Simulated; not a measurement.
# CH5AlBeO2: results and run times by method

CH5AlBeO2 (SMILES [CH3][Be][O][AlH][OH]) has 10 atoms, and is taken here as neutral and with spin multiplicity 3, which need not be its ground state. A run at the PBE0/def2-TZVPD level (227 basis functions) took 80 s, on 2 threads of an Arm Neoverse V2. Every run below took under five minutes.

Neighbour distances include: Al–O 1.70 Å, Be–O 1.42 Å, Be–C 1.68 Å, Al–H 1.57 Å. Single point, computed with an electronic-structure code. Settings: def2-TZVPD (227 functions); unrestricted. PBE0 took 80 s on 2 threads of an Arm Neoverse V2. Result: energy −448.41726 hartree.

Another geometry was used too. Neighbour distances include: Al–O 1.64 to 1.67 Å, Be–O 1.41 Å, Be–C 1.73 Å, Al–H 1.50 Å. Single point, run with an electronic-structure code. Settings: def2-SVP (94 functions); unrestricted; no search from other starts. r²SCAN-D4 took 5.4 s on 2 threads of an Arm Neoverse V2. Result: energy −448.29371 hartree.

The PBE0/def2-TZVPD run was launched with `dft run input.yaml --threads 2 --pin off --max-ram 4350MiB --events-out events.jsonl --progress --plain --runs-dir runs`.

Each time is the wall time of a single run on a host shared with other jobs, which makes it rough. The times of the program are those of a development build of December 2026. Unless noted, its times include a search for a lower state from other starts. Results belong to these settings; their convergence is not shown here.
